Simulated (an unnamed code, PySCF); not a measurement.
# C3H8GeOSi at 3 levels of theory: results, times and hardware

C3H8GeOSi (SMILES C#C[CH2][GeH2][O][SiH3]) has 14 atoms, and is taken here as neutral and with spin multiplicity 1.

Neighbour distances include: Ge–O 1.74 Å, Ge–C 2.00 Å, Si–O 1.62 Å, C–C 1.20 to 1.44 Å. Single points, run with the unnamed code. Hardware for each run: 4 threads of an Intel Xeon Platinum 8259CL (Cascade Lake).

| Method | Basis | Energy (hartree) | Wall time | Notes |
| --- | --- | --- | --- | --- |
| r²SCAN-D4 | def2-SVP (146 functions) | −2560.17980 | 1.6 s | no search from other starts |
| HF | STO-3G (55 functions) | −2528.03380 | 0.32 s |  |

No ratio is drawn from the two times, since the runs differ in settings.

Another geometry was used too. Neighbour distances include: Ge–O 1.75 Å, Ge–C 1.99 Å, Si–O 1.62 Å, C–C 1.20 to 1.44 Å. TDDFT calculation with polarisability, run with PySCF 2.14.0 (with in-house routines). Settings: def2-SVPD (209 functions); density fitting; PBE0 (6 singlets and 2 triplets). Result: lowest singlet excitation 6.38 eV, HOMO–LUMO gap 7.43 eV.

The r²SCAN-D4/def2-SVP run was launched with `dft run input.yaml --threads 4 --pin off --max-ram 7830MiB --events-out events.jsonl --progress --plain --runs-dir runs`.

Times are wall-clock times, each measured once on a host shared with other jobs, which makes it rough. The times of the unnamed code are those of a development build of December 2026. Unless noted, its times include a search for a lower state from other starts. The results hold for the settings shown, and need not be converged.
